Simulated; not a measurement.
# The cost of calculations on W17InS36

The system is a supercell of composition W17InS36 with a charge of +1 per cell. A run at the HSE06 level (54 atoms, 1×1×1 shifted k mesh) needed 19 s, on one NVIDIA H100 GPU and 2 threads of an AMD EPYC 7R13 (Zen 3), building on an earlier run. Every run below took under a minute.

Cell: 54 atoms, edges of 9.381, 9.381 and 12.165 Å, angles of 90°, 90° and 120°, 17.17 Å³ per atom. Single points with forces, computed with an electronic-structure code. Settings: a 1×1×1 shifted k mesh; no spin polarisation. Each one ran with one NVIDIA H100 GPU and 2 threads of an AMD EPYC 7R13 (Zen 3).

| Method | Basis | Gap (eV) | Largest force (eV/Å) | Wall time | Notes |
| --- | --- | --- | --- | --- | --- |
| PBE | PAW (an earlier set), 550 eV | 0.25 | 0.020 | 2.2 s |  |
| r²SCAN | PAW (an earlier set), 500 eV | 0.31 | 0.352 | 3.0 s |  |
| HSE06 | PAW (an earlier set), 420 eV | – | 0.579 | 19 s | started from an earlier run; also populations and analysis of states |

No ratio to PBE is drawn for r²SCAN or HSE06, since the runs differ in settings. At one k point in this cell, the results of HSE06 may be off.

Times are wall-clock times, each measured once on a shared host, where other jobs can slow it. Other jobs may have used the GPU too. The program was a development build of December 2026, and later builds may differ in speed. Gaps lie between the cell's highest filled and lowest empty level on the k mesh. The 1×1×1 mesh is coarse, and a denser one would cost more. Results belong to these settings; their convergence is not shown here.
